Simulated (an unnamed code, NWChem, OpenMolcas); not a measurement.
# The cost of calculations on CH6N2

CH6N2 has 9 atoms, and is taken here with a charge of +1 and with spin multiplicity 2. A run at the S12h/cc-pVTZ level (174 basis functions) finished in 49 s in OpenMolcas, on 1 thread of an Arm Neoverse V1.

Neighbour distances: N–N 1.41 Å, C–N 1.44 Å, N–H 1.01 to 1.02 Å, C–H 1.09 to 1.10 Å. Single points, computed with OpenMolcas 26.06. Settings: unrestricted. Each run used 1 thread of an Arm Neoverse V1.

| Method | Basis | Energy (hartree) | Wall time | Notes |
| --- | --- | --- | --- | --- |
| HF | 6-31G* (54 functions) | −149.90460 | 3.6 s |  |
| S12h | cc-pVTZ (174 functions) | −150.88222 | 49 s | RICD fitting |

No ratio is drawn from the two times, since the runs differ in settings.

The geometry is the same as above. Single point, run with NWChem 7.3.0. Settings: cc-pVDZ (72 functions); unrestricted; PBE. Result: energy −150.66466 hartree.

Another geometry was used too. Neighbour distances: N–N 1.43 Å, C–N 1.46 Å, N–H 1.02 Å, C–H 1.09 to 1.10 Å. Single point, run with the unnamed code. Settings: 6-31G* (57 functions); unrestricted; MP2 (3 frozen orbitals). Result: energy −150.32384 hartree, correlation energy −0.42338 hartree.

The S12h/cc-pVTZ run was launched with `pymolcas job.input > job.log`.

Times are wall-clock times, each measured once on a host shared with other jobs, which makes it rough. The results hold for the settings shown, and need not be converged.
